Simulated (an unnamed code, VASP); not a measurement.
# LaRhSb: results and run times by method

The system is a crystal of composition LaRhSb. A relaxation at fixed volume at the r²SCAN level (12 atoms, 6×8×4 k mesh) finished in 4.2 min in the unnamed code, on 4 threads of an Arm Neoverse V2.

Starting cell: 12 atoms, space group Pnma, edges of 7.605, 4.707 and 7.940 Å, angles of 90°, 23.68 Å³ per atom. Relaxation at fixed volume, run with the unnamed code. Settings: plane waves to 500 eV with PAW; a 6×8×4 k mesh; no spin polarisation. r²SCAN took 4.2 min on 4 threads of an Arm Neoverse V2. Result: no gap.

Another cell: 12 atoms, space group Pnma, edges of 7.479, 4.645 and 7.823 Å, angles of 90°, 22.65 Å³ per atom. Single point with forces and stress, computed with VASP 6.6.1. Settings: plane waves to 500 eV with PAW (La, Rh_pv, Sb); a 6×8×6 k mesh; no spin polarisation; PBEsol. Result: no gap, pressure 0.0 GPa, largest force 0.007 eV/Å.

The r²SCAN run was launched with `dft run input.yaml --threads 4 --pin off --max-ram 10240MiB --backend cpu --events-out ev --progress --plain --runs-dir out`.

Each time is the wall time of a single run on a host shared with other jobs, which makes it rough. The times of the unnamed code are those of a development build of December 2026. Results belong to these settings; their convergence is not shown here.
